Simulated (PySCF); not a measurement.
# How long does M06-L take for SmNH3F3?

SmNH3F3 has 8 atoms, and is taken here as neutral and with spin multiplicity 1. A run at the M06-L level (104 basis functions) took 8.4 s in PySCF, on 2 threads of an Arm Neoverse V1, building on an earlier run.

Neighbour distances: Sm–F 2.08 Å, Sm–N 2.58 Å, N–H 1.02 Å. Single points with forces, computed with PySCF 2.14.0. Settings: Sm lcecp-1-SVP with ECP51, F def2-SVP, N def2-SVP, H def2-SVP (104 functions); density fitting; 5 f electrons in the core, outside the multiplicity; started from an earlier run. Hardware for each run: 2 threads of an Arm Neoverse V1.
- revPBE: 6.0 s; energy −390.74104 hartree, HOMO–LUMO gap 5.80 eV, dipole 5.48 D
- M06-L: 8.4 s; energy −390.77935 hartree, HOMO–LUMO gap 6.93 eV, dipole 5.44 D

No cost ratio is given, because of a start from an earlier run.

The M06-L run was launched with `OMP_NUM_THREADS=2 python run.py`.

Times are wall-clock times, each measured once on a shared host, where other jobs can slow it. Results belong to these settings; their convergence is not shown here.
